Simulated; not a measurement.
How long does r²SCAN take for LaTi8Si14?

The system is a supercell of composition LaTi8Si14. A run at the r²SCAN level (23 atoms, 5×3×3 k mesh) took 48 s, on 8 threads of an Arm Neoverse V1.

Cell: 23 atoms, edges of 5.950, 9.814 and 9.568 Å, angles of 75.7°, 53.1° and 51.2°, 14.80 Å³ per atom. Single points with forces, computed with an electronic-structure code. Settings: a 5×3×3 k mesh; no spin polarisation. Each run used 8 threads of an Arm Neoverse V1.

Method  Basis                         Gap (eV)  Largest force (eV/Å)  Wall time
LDA     PAW (an earlier set), 420 eV  none      0.129                 21 s
PBEsol  PAW (an earlier set), 420 eV  none      0.074                 21 s
r²SCAN  PAW (an earlier set), 500 eV  none      0.112                 48 s

No ratio to LDA is drawn for r²SCAN, since the runs differ in settings.

The r²SCAN run was launched with:
    dft run input.yaml --threads 8 --pin off --max-ram 19783MiB --backend cpu --events-out ev --progress --plain --runs-dir out

Each time is the wall time of a single run on a host shared with other jobs, which makes it rough. The times of the program are those of a development build of December 2026. Results belong to these settings; their convergence is not shown here.
